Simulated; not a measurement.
# The cost of calculations on C6H6O2

C6H6O2 (SMILES C#CC1COC1C=O) has 14 atoms, and is taken here as neutral and with spin multiplicity 1. A run at the CCSD(T)/def2-SVP level (142 basis functions) needed 2.1 min, on 2 threads of an Intel Xeon at 2.5 GHz (Skylake/Cascade Lake). Every run below took under five minutes.

Neighbour distances: C–O 1.21 to 1.44 Å, C–C 1.22 to 1.57 Å, C–H 1.08 to 1.14 Å. Single points, computed with an electronic-structure code. Hardware for each run: 2 threads of an Intel Xeon at 2.5 GHz (Skylake/Cascade Lake).

| Method | Basis | Energy (hartree) | Correlation energy (hartree) | Wall time | Notes |
| --- | --- | --- | --- | --- | --- |
| MP2 | def2-TZVPP (332 functions) | −381.85296 | −1.40743 | 60 s | 8 frozen orbitals |
| CCSD(T) | def2-SVP (142 functions) | −381.24227 | −1.23628 | 2.1 min | 8 frozen orbitals |

No cost ratio is given, since the runs differ in settings.

Another geometry was used too. Neighbour distances: C–O 1.20 to 1.43 Å, C–C 1.20 to 1.56 Å, C–H 1.05 to 1.11 Å. Single point, run with an electronic-structure code. Settings: def2-SVP (142 functions); no search from other starts. r²SCAN-D4 took 10 s on 2 threads of an Intel Xeon at 2.5 GHz (Skylake/Cascade Lake). Result: energy −382.05980 hartree, HOMO–LUMO gap 3.97 eV.

The CCSD(T)/def2-SVP run was launched with `dft run input.yaml --threads 2 --pin off --max-ram 5220MiB --events-out events.jsonl --progress --plain --runs-dir runs`.

Times are wall-clock times, each measured once on a host shared with other jobs, which makes it rough. The program was a development build of December 2026, and later builds may differ in speed. Unless noted, its times include a search for a lower state from other starts. Results belong to these settings; their convergence is not shown here.
